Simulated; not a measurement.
# C2H11NO2Si2 at 3 levels of theory: results, times and hardware

C2H11NO2Si2 (SMILES CO[SiH2]N[SiH2]OC) has 18 atoms, and is taken here as neutral and with spin multiplicity 1. A run at the CCSD(T)/def2-SVP level (161 basis functions) took 63 s, on 2 threads of an Intel Xeon at 2.7 GHz. Every run below took under five minutes.

Neighbour distances include: Si–O 1.67 Å, Si–N 1.73 Å, C–O 1.41 Å, Si–H 1.49 to 1.50 Å. Single points, computed with an electronic-structure code. Hardware for each run: 2 threads of an Intel Xeon at 2.7 GHz.

| Method | Basis | Energy (hartree) | Correlation energy (hartree) | Wall time | Notes |
| --- | --- | --- | --- | --- | --- |
| MP2 | def2-TZVPP (393 functions) | −865.73992 | −1.27750 | 19 s | 15 frozen orbitals |
| CCSD(T) | def2-SVP (161 functions) | −865.01944 | −1.11887 | 63 s | 15 frozen orbitals |

No ratio is drawn from the two times, since the runs differ in settings.

Another geometry was used too. Neighbour distances include: Si–O 1.62 to 1.63 Å, Si–N 1.71 to 1.72 Å, C–O 1.39 Å, Si–H 1.47 Å. Single point, run with an electronic-structure code. Settings: def2-SVP (161 functions); no search from other starts. r²SCAN-D4 took 2.5 s on 2 threads of an Intel Xeon at 2.7 GHz. Result: energy −866.50264 hartree, HOMO–LUMO gap 6.47 eV.

The CCSD(T)/def2-SVP run was launched with `dft run input.yaml --threads 2 --pin off --max-ram 5220MiB --events-out events.jsonl --progress --plain --runs-dir runs`.

Each time is the wall time of a single run on a host shared with other jobs, which makes it rough. The program was a development build of December 2026, and later builds may differ in speed. Unless noted, its times include a search for a lower state from other starts. Results belong to these settings; their convergence is not shown here.
